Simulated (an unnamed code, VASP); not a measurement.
# The cost of calculations on PtS2

The system is a crystal of composition PtS2. A run at the G₀W₀@PBE level (3 atoms, 6×6×6 k mesh) finished in 45 min in VASP, with 1 MPI rank on an Intel Xeon Platinum 8375C (Ice Lake).

Cell: 3 atoms, space group R-3m, edges of 5.887 Å, angles of 34.9°, 19.85 Å³ per atom. Single points, computed with VASP 6.6.1. Settings: no spin polarisation.

| Method | Basis | k mesh | Gap (eV) | Pressure (GPa) | Largest force (eV/Å) | Wall time | Hardware | Notes |
| --- | --- | --- | --- | --- | --- | --- | --- | --- |
| PBE | PAW (Pt, S), 520 eV | 8×8×8 | 1.07 | 3.0 | 0.010 | 1.7 min | 1 MPI rank, AMD EPYC 9R45 (Zen 5) | also forces and stress |
| r²SCAN | PAW (Pt, S), 520 eV | 8×8×8 | 1.21 | 1.1 | 0.047 | 7.4 min | 1 MPI rank, AMD EPYC 9R45 (Zen 5) | also forces and stress |
| HSE06 | PAW (Pt, S), 520 eV | 4×4×4 | 1.73 | −1.2 | 0.380 | 41 min | 1 MPI rank, Intel Xeon Platinum 8488C (Sapphire Rapids) | also forces, stress and fields on a grid |
| G₀W₀@PBE | PAW (Pt_GW, S_GW), 500 eV | 6×6×6 | 1.85 | – | – | 45 min | 1 MPI rank, Intel Xeon Platinum 8375C (Ice Lake) | 41 bands; screening to 60 eV; PRECFOCK = Fast |

With matching settings and hardware, r²SCAN took about 4.3 times as long as PBE. No ratio to PBE is drawn for HSE06 or G₀W₀@PBE, since the runs differ in hardware and settings. From PBE to r²SCAN the gap goes from 1.07 to 1.21 eV. The 1.85 eV of G₀W₀@PBE is a quasiparticle gap; its starting point has 1.31 eV. The times of r²SCAN and HSE06 include a first step with PBE, which took 77 s and 28 s. Of the 45 min for G₀W₀@PBE, the GW step itself took 38 min.

The cell is the same as above. Single points with forces and stress, run with the unnamed code. Settings: no spin polarisation.

| Method | Basis | k mesh | Gap (eV) | Pressure (GPa) | Largest force (eV/Å) | Hardware | Notes |
| --- | --- | --- | --- | --- | --- | --- | --- |
| PBE | PAW, 420 eV | 6×6×6 | 1.32 | 3.5 | 0.045 | 4 threads, Arm Neoverse V1 |  |
| r²SCAN | PAW, 500 eV | 8×8×8 | 1.22 | 1.2 | 0.042 | 2 threads, Arm Neoverse V1 | also bands on a path |
| HF | PAW, 420 eV | 6×6×6 | 7.75 | 2.1 | 0.289 | 2 threads, Arm Neoverse V1 | also bands on a path and fields on a grid |
| PBE0 | PAW, 420 eV | 6×6×6 | 2.78 | −0.9 | 0.387 | 2 threads, Arm Neoverse V1 | also bands on a path |

No ratio to PBE is drawn for r²SCAN or PBE0, since the runs differ in hardware and settings. From PBE to PBE0 the gap goes from 1.32 to 2.78 eV.

Starting cell: 3 atoms, space group R-3m, edges of 5.717 Å, angles of 36.1°, 19.35 Å³ per atom. Relaxations of cell and atoms, computed with the unnamed code. Settings: an 8×8×8 k mesh; no spin polarisation. Each run used 2 threads of an Arm Neoverse V1.

| Method | Basis | Relaxed volume (Å³/atom) | Gap (eV) | Notes |
| --- | --- | --- | --- | --- |
| PBE-D4 | PAW, 420 eV | 19.43 | 0.89 |  |
| r²SCAN+rVV10 | PAW, 500 eV | 19.85 | 1.19 | also fields on a grid |

Each step of the G₀W₀@PBE run was launched with `mpirun -np 1 vasp_std > vasp.out`.

Times are wall-clock times, each measured once on a shared host, where other jobs can slow it. The unnamed code was a development build of December 2026. Gaps are read on the k mesh, which can miss the band edges. Results belong to these settings; their convergence is not shown here.
